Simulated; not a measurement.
How long does r²SCAN take for Si2H2OF?

Si2H2OF (SMILES F[SiH]1O[SiH]1) has 6 atoms, and is taken here as neutral and with spin multiplicity 2. A run at the r²SCAN-D4/def2-SVP level (74 basis functions) needed 8.1 s, on 1 thread of an Intel Xeon at 2.5 GHz (Skylake/Cascade Lake). Every run below took under ten seconds.

Neighbour distances: Si–Si 2.29 Å, Si–F 1.63 Å, Si–O 1.66 to 1.73 Å, Si–H 1.46 to 1.48 Å. Single points, computed with an electronic-structure code. Settings: unrestricted. Hardware for each run: 1 thread of an Intel Xeon at 2.5 GHz (Skylake/Cascade Lake).

Method     Basis                    Energy (hartree)  Wall time  Notes
r²SCAN-D4  def2-SVP (74 functions)  −754.80346        8.1 s      no search from other starts
HF         STO-3G (30 functions)    −744.16354        2.0 s

No cost ratio is given, since the runs differ in settings. A busy host probably lengthened the run of HF/STO-3G.

The r²SCAN-D4/def2-SVP run was launched with:
    dft run input.yaml --threads 1 --pin off --max-ram 2610MiB --events-out events.jsonl --progress --plain --runs-dir runs

Times are wall-clock times, each measured once on a shared host, where other jobs can slow it. The times of the program are those of a development build of December 2026. Unless noted, its times include a search for a lower state from other starts. The results hold for the settings shown, and need not be converged.
